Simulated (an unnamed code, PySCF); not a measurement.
# Timings for Si2H4OF2: PBE, CCSD(T) and more

Si2H4OF2 (SMILES F[SiH2]O[SiH2]F) has 9 atoms, and is taken here as neutral and with spin multiplicity 1. A run at the CCSD(T)/def2-TZVPP level (233 basis functions) finished in 2.0 min in the unnamed code, on 4 threads of an Arm Neoverse V2.

Neighbour distances: Si–F 1.59 Å, Si–O 1.62 Å, Si–H 1.48 Å. Single points, computed with the unnamed code. Hardware for each run: 4 threads of an Arm Neoverse V2.

| Method | Basis | Energy (hartree) | Correlation energy (hartree) | HOMO–LUMO gap (eV) | Dipole (D) | Wall time | Notes |
| --- | --- | --- | --- | --- | --- | --- | --- |
| PBE-D4 | def2-TZVPP (233 functions) | −856.09416 | – | 7.15 | 0.36 | 2.1 s | also forces |
| r²SCAN-D4 | def2-TZVPP (233 functions) | −856.50428 | – | 7.94 | 0.38 | 4.3 s | also forces |
| B3LYP-D4 | def2-TZVPP (233 functions) | −856.73072 | – | 9.06 | 0.41 | 3.8 s | also forces |
| PBE0-D4 | def2-TZVPP (233 functions) | −856.15617 | – | 9.48 | – | 2.5 s |  |
| ωB97X-V | def2-TZVPP (233 functions) | −856.48898 | – | 13.96 | – | 7.0 s |  |
| B2PLYP | def2-TZVPP (233 functions) | −856.28745 | – | – | – | 4.4 s | 13 frozen orbitals |
| MP2 | def2-QZVPP (431 functions) | −855.42477 | −1.05728 | – | – | 16 s | 13 frozen orbitals |
| CCSD(T) | def2-TZVPP (233 functions) | −855.36221 | −1.02809 | – | – | 2.0 min | 13 frozen orbitals |

With matching settings and hardware, r²SCAN-D4/def2-TZVPP took about 2.0 times as long as PBE-D4/def2-TZVPP, and B3LYP-D4/def2-TZVPP about 1.8 times. No ratio to PBE-D4/def2-TZVPP is drawn for the other higher levels, since the runs differ in settings.

Neighbour distances: Si–F 1.59 Å, Si–O 1.62 Å, Si–H 1.48 Å. Single point, run with PySCF 2.14.0. Settings: def2-SVP (98 functions), G₀W₀@BP86. Result: HOMO–LUMO gap 14.77 eV.

The GW gap is that between quasiparticle levels.

The CCSD(T)/def2-TZVPP run was launched with `dft run in.yaml --threads 4 --pin off --events-out ev --progress --plain --max-ram 10444MiB`.

Each time is the wall time of a single run on a shared host, where other jobs can slow it. The unnamed code was a development build of December 2026, and later builds may differ in speed. Unless noted, its times include a search for a lower state from other starts. The results hold for the settings shown, and need not be converged.
